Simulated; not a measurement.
# GeSiH2ICl: results and run times by method

GeSiH2ICl (SMILES Cl[SiH]=[GeH][I]) has 6 atoms, and is taken here as neutral and with spin multiplicity 1. A run at the r²SCAN-D4/def2-SVP level (104 basis functions) needed 1.8 s, on 2 threads of an Arm Neoverse V2. Every run below took under ten seconds.

Neighbour distances include: Ge–I 2.58 Å, Ge–Si 2.43 Å, Si–Cl 2.02 Å, Ge–H 1.71 Å. Single points, run with an electronic-structure code. Each one ran with 2 threads of an Arm Neoverse V2.

| Method | Basis | Energy (hartree) | Wall time | Notes |
| --- | --- | --- | --- | --- |
| r²SCAN-D4 | def2-SVP (104 functions) | −3125.18966 | 1.8 s | no search from other starts; core potential |
| HF | STO-3G (65 functions) | −9643.78899 | 0.56 s |  |

No ratio is drawn from the two times, since the runs differ in settings.

The r²SCAN-D4/def2-SVP run was launched with `dft run input.yaml --threads 2 --pin off --max-ram 4350MiB --events-out events.jsonl --progress --plain --runs-dir runs`.

Each time is the wall time of a single run on a shared host, where other jobs can slow it. The program was a development build of December 2026, and later builds may differ in speed. Unless noted, its times include a search for a lower state from other starts. The results hold for the settings shown, and need not be converged.
